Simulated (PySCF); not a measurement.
How long does PBE0 take for C3H3ClO2?

C3H3ClO2 (SMILES O=C(O)C=CCl) has 9 atoms, and is taken here as neutral and with spin multiplicity 1. An NMR calculation at the PBE0/pcSseg-1 level (124 basis functions) took 8.9 s in PySCF, on 1 thread of an AMD EPYC 9R14 (Zen 4). Every run below took under a minute.

Neighbour distances include: C–Cl 1.71 Å, C–O 1.21 to 1.34 Å, C–C 1.34 to 1.48 Å, O–H 0.97 Å. NMR calculations, computed with PySCF 2.14.0 (with in-house routines). Settings: density fitting. Hardware for each run: 1 thread of an AMD EPYC 9R14 (Zen 4).

Method     Basis                     Mean C shielding (ppm)  Mean H shielding (ppm)  HOMO–LUMO gap (eV)  Wall time  Notes
CAM-B3LYP  pcSseg-2 (265 functions)  27.2                    24.87                   8.62                27 s
PBE0       pcSseg-1 (124 functions)  36.7                    25.04                   6.28                8.9 s      also field gradients and fields on a grid

No cost ratio is given, since the runs differ in settings.

Times are wall-clock times, each measured once on a host shared with other jobs, which makes it rough. The results hold for the settings shown, and need not be converged.
